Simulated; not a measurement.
# TiGe2As4 at 2 levels of theory: results, times and hardware

The system is a slab of composition TiGe2As4. A run at the r²SCAN level (7 atoms, 12×12×1 k mesh) took 22 s, on 4 threads of an Intel Xeon Platinum 8259CL (Cascade Lake). Every run below took under five minutes.

Cell: 7 atoms, edges of 3.766, 3.766 and 43.745 Å, angles of 90°, 90° and 120°. Single points with forces, stress and bands on a path, run with an electronic-structure code. Settings: a 12×12×1 k mesh; no spin polarisation. Hardware for each run: 4 threads of an Intel Xeon Platinum 8259CL (Cascade Lake).

| Method | Basis | Gap (eV) | Largest force (eV/Å) | Wall time |
| --- | --- | --- | --- | --- |
| PBE | PAW, 420 eV | none | 0.359 | 13 s |
| r²SCAN | PAW, 500 eV | none | 0.004 | 22 s |

No ratio is drawn from the two times, since the runs differ in settings.

Another structure of this composition, at the start: 7 atoms, edges of 3.791, 3.791 and 43.745 Å, angles of 90°, 90° and 120°. Relaxation of the atoms and part of the cell, computed with an electronic-structure code. Settings: plane waves to 500 eV with PAW; a 12×12×1 k mesh; no spin polarisation. r²SCAN took 79 s on 4 threads of an Intel Xeon Platinum 8259CL (Cascade Lake). Result: no gap.

The r²SCAN (single point) run was launched with `dft run input.yaml --threads 4 --pin off --max-ram 5529MiB --backend cpu --events-out ev --progress --plain --runs-dir out`.

Each time is the wall time of a single run on a shared host, where other jobs can slow it. The times of the program are those of a development build of December 2026. The results hold for the settings shown, and need not be converged.
